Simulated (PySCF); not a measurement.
# The cost of calculations on C4H9P

C4H9P (SMILES C=CP(C)C) has 14 atoms, and is taken here as neutral and with spin multiplicity 1. A run at the CCSD/pcseg-1 level (119 basis functions) needed 53 s in PySCF, on 1 thread of an Intel Xeon at 2.7 GHz. Every run below took under five minutes.

Neighbour distances: C–P 1.83 to 1.86 Å, C–C 1.32 Å, C–H 1.08 to 1.09 Å. Single points, run with PySCF 2.14.0. Each run used 1 thread of an Intel Xeon at 2.7 GHz.

| Method | Basis | Energy (hartree) | Correlation energy (hartree) | HOMO–LUMO gap (eV) | Dipole (D) | Wall time | Notes |
| --- | --- | --- | --- | --- | --- | --- | --- |
| r²SCAN | 3-21G (67 functions) | −496.41778 | – | 4.80 | 1.48 | 51 s | also forces |
| HF | def2-SVP (119 functions) | −497.20157 | – | 12.65 | 1.19 | 19 s | also forces |
| B3LYP | 6-31G* (97 functions) | −499.16974 | – | 6.05 | 1.34 | 61 s | Cartesian functions; also forces |
| PBE0 | def2-SVP (119 functions) | −498.61896 | – | 6.31 | 1.22 | 67 s | also forces |
| CCSD | pcseg-1 (119 functions) | −498.09422 | −0.73835 | – | – | 53 s | 9 frozen orbitals |

On like hardware and at like settings, PBE0/def2-SVP took about 3.5 times as long as HF/def2-SVP. No ratio to HF/def2-SVP is drawn for B3LYP/6-31G* or CCSD/pcseg-1, since the runs differ in settings.

Another geometry was used too. Neighbour distances: C–P 1.82 to 1.85 Å, C–C 1.34 Å, C–H 1.09 to 1.10 Å. NMR calculations, computed with PySCF 2.14.0 (with in-house routines). Settings: pcSseg-1 (137 functions); density fitting. Each one ran with 1 thread of an Intel Xeon Platinum 8488C (Sapphire Rapids).

| Method | Mean C shielding (ppm) | Mean H shielding (ppm) | HOMO–LUMO gap (eV) | Wall time |
| --- | --- | --- | --- | --- |
| PBE | 104.0 | 28.56 | 4.21 | 18 s |
| PBE0 | 107.6 | 28.62 | 6.23 | 11 s |

At the same numerical settings on the same kind of machine, PBE0 took about 0.61 times as long as PBE. A ratio under one can come from fewer iterations or a quieter host.

The CCSD/pcseg-1 run was launched with `OMP_NUM_THREADS=1 python calc.py`.

Times are wall-clock times, each measured once on a host shared with other jobs, which makes it rough. Results belong to these settings; their convergence is not shown here.
